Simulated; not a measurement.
# Timings for CH2BF2N: LDA, CCSD(T) and more

CH2BF2N (SMILES C=NB(F)F) has 7 atoms, and is taken here as neutral and with spin multiplicity 1. A run at the CCSD(T)/def2-TZVPP level (183 basis functions) finished in 71 s, on 2 threads of an Arm Neoverse V2.

Neighbour distances: B–F 1.33 Å, C–N 1.25 Å, B–N 1.40 Å, C–H 1.09 to 1.10 Å. Single points, run with an electronic-structure code. Each run used 2 threads of an Arm Neoverse V2.

| Method | Basis | Energy (hartree) | Correlation energy (hartree) | HOMO–LUMO gap (eV) | Dipole (D) | Wall time | Notes |
| --- | --- | --- | --- | --- | --- | --- | --- |
| LDA | def2-TZVPP (183 functions) | −316.51034 | – | 3.85 | – | 0.95 s |  |
| BLYP-D4 | def2-TZVPP (183 functions) | −318.81674 | – | 4.05 | – | 1.7 s |  |
| B97M-V | def2-TZVPP (183 functions) | −318.78889 | – | 4.75 | – | 8.0 s |  |
| r²SCAN-D4 | def2-TZVPP (183 functions) | −318.70661 | – | 4.51 | 2.78 | 3.8 s | also forces |
| CAM-B3LYP-D4 | def2-TZVPP (183 functions) | −318.76021 | – | 9.23 | – | 2.5 s |  |
| HSE06-D4 | def2-TZVPP (183 functions) | −318.50870 | – | 5.78 | – | 2.4 s |  |
| PBE0-D4 | def2-TZVPP (183 functions) | −318.52324 | – | 6.58 | – | 2.1 s |  |
| PBE-QIDH | def2-TZVPP (183 functions) | −318.47827 | – | – | – | 4.4 s | 5 frozen orbitals |
| MP2 | def2-mTZVPP (120 functions) | −318.11477 | −0.80955 | – | – | 8.0 s | 5 frozen orbitals; no search from other starts; also forces |
| RPA@PBE | def2-TZVPP (183 functions) | −318.70275 | −1.44410 | – | – | 4.5 s | 5 frozen orbitals |
| CCSD(T) | def2-TZVPP (183 functions) | −318.30341 | −0.98789 | – | – | 71 s | 5 frozen orbitals |

At the same numerical settings on the same kind of machine, PBE-QIDH/def2-TZVPP took about 2.6 times as long as BLYP-D4/def2-TZVPP, RPA@PBE/def2-TZVPP about 2.7 times and CCSD(T)/def2-TZVPP about 41 times. No ratio to BLYP-D4/def2-TZVPP is drawn for r²SCAN-D4/def2-TZVPP or MP2/def2-mTZVPP, since the runs differ in settings.

The CCSD(T)/def2-TZVPP run was launched with `dft run in.yaml --threads 2 --pin off --events-out ev --progress --plain --max-ram 4352MiB`.

Times are wall-clock times, each measured once on a host shared with other jobs, which makes it rough. The times of the program are those of a development build of December 2026. Unless noted, its times include a search for a lower state from other starts. Results belong to these settings; their convergence is not shown here.
